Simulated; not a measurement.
What r²SCAN and CCSD(T) cost for C4H5FO4

C4H5FO4 (SMILES COC1(F)COC(=O)O1) has 14 atoms, and is taken here as neutral and with spin multiplicity 1. A run at the CCSD(T)/def2-SVP level (151 basis functions) took 2.5 min, on 2 threads of an Intel Xeon at 2.5 GHz (Skylake/Cascade Lake).

Neighbour distances: C–F 1.37 Å, C–O 1.18 to 1.43 Å, C–C 1.53 Å, C–H 1.10 Å. Single points, run with an electronic-structure code. Each run used 2 threads of an Intel Xeon at 2.5 GHz (Skylake/Cascade Lake).

Method   Basis                       Energy (hartree)  Correlation energy (hartree)  Wall time  Notes
MP2      def2-TZVPP (349 functions)  −555.33225        −1.80810                      44 s       9 frozen orbitals
CCSD(T)  def2-SVP (151 functions)    −554.37149        −1.51146                      2.5 min    9 frozen orbitals

No ratio is drawn from the two times, since the runs differ in settings.

Another geometry was used too. Neighbour distances: C–F 1.39 Å, C–O 1.18 to 1.42 Å, C–C 1.56 Å, C–H 1.09 Å. Single point, computed with an electronic-structure code. Settings: def2-SVP (151 functions); no search from other starts. r²SCAN-D4 took 6.6 s on 2 threads of an Intel Xeon at 2.5 GHz (Skylake/Cascade Lake). Result: energy −555.48861 hartree, HOMO–LUMO gap 7.46 eV.

The CCSD(T)/def2-SVP run was launched with:
    dft run input.yaml --threads 2 --pin off --max-ram 5220MiB --events-out events.jsonl --progress --plain --runs-dir runs

Each time is the wall time of a single run on a host shared with other jobs, which makes it rough. The program was a development build of December 2026, and later builds may differ in speed. Unless noted, its times include a search for a lower state from other starts. The results hold for the settings shown, and need not be converged.
